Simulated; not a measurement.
The cost of calculations on C6H10Cl2Si

C6H10Cl2Si (SMILES C=CC[Si](Cl)(Cl)CC=C) has 19 atoms, and is taken here as neutral and with spin multiplicity 3, which need not be its ground state. A run at the BHLYP-D3(BJ)-ATM/STO-3G level (67 basis functions) took 7.0 s, on 5 threads of an AMD EPYC 7R13 (Zen 3). Every run below took under five minutes.

Neighbour distances: Si–Cl 2.05 to 2.06 Å, Si–C 1.87 Å, C–C 1.33 to 1.49 Å, C–H 1.08 to 1.10 Å. Single point, run with an electronic-structure code. Settings: 6-31G (113 functions); unrestricted. r²SCAN took 84 s on 5 threads of an AMD EPYC 7R13 (Zen 3). Result: energy −1444.04844 hartree.

Another geometry was used too. Neighbour distances: Si–Cl 2.04 to 2.07 Å, Si–C 1.85 to 1.89 Å, C–C 1.24 to 1.52 Å, C–H 1.06 to 1.14 Å. The geometry need not be a minimum. Single point with forces, computed with an electronic-structure code. Settings: STO-3G (67 functions); unrestricted. BHLYP-D3(BJ)-ATM took 7.0 s on 5 threads of an AMD EPYC 7R13 (Zen 3). Result: energy −1428.13002 hartree, dipole 3.26 D.

A busy host probably lengthened the run of BHLYP-D3(BJ)-ATM.

The BHLYP-D3(BJ)-ATM/STO-3G run was launched with:
    dft run in.yaml --threads 5 --pin off --events-out ev --progress --plain --max-ram 66560MiB --backend cpu

Times are wall-clock times, each measured once on a shared host, where other jobs can slow it. The times of the program are those of a development build of December 2026. Unless noted, its times include a search for a lower state from other starts. The results hold for the settings shown, and need not be converged.
